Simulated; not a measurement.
# What r²SCAN and CCSD(T) cost for C6H4BrN

C6H4BrN (SMILES N#CC1=CC(Br)C=C1) has 12 atoms, and is taken here as neutral and with spin multiplicity 1. A run at the CCSD(T)/def2-SVP level (150 basis functions) took 51 s, on 4 threads of an Arm Neoverse V1. Every run below took under a minute.

Neighbour distances: C–Br 1.98 Å, C–N 1.17 Å, C–C 1.35 to 1.50 Å, C–H 1.09 to 1.10 Å. Single points, computed with an electronic-structure code. Hardware for each run: 4 threads of an Arm Neoverse V1.
- MP2 (def2-TZVPP, 321 functions; 16 frozen orbitals): 15 s; energy −2857.85187 hartree, correlation energy −1.39764 hartree
- CCSD(T) (def2-SVP, 150 functions; 16 frozen orbitals): 51 s; energy −2857.06330 hartree, correlation energy −1.24280 hartree

No ratio is drawn from the two times, since the runs differ in settings.

Another geometry was used too. Neighbour distances: C–Br 1.98 Å, C–N 1.15 Å, C–C 1.34 to 1.49 Å, C–H 1.07 to 1.09 Å. Single point, run with an electronic-structure code. Settings: def2-SVP (150 functions); no search from other starts. r²SCAN-D4 took 2.3 s on 4 threads of an Arm Neoverse V1. Result: energy −2859.19853 hartree.

The CCSD(T)/def2-SVP run was launched with `dft run input.yaml --threads 4 --pin off --max-ram 7830MiB --events-out events.jsonl --progress --plain --runs-dir runs`.

Each time is the wall time of a single run on a shared host, where other jobs can slow it. The times of the program are those of a development build of December 2026. Unless noted, its times include a search for a lower state from other starts. Results belong to these settings; their convergence is not shown here.
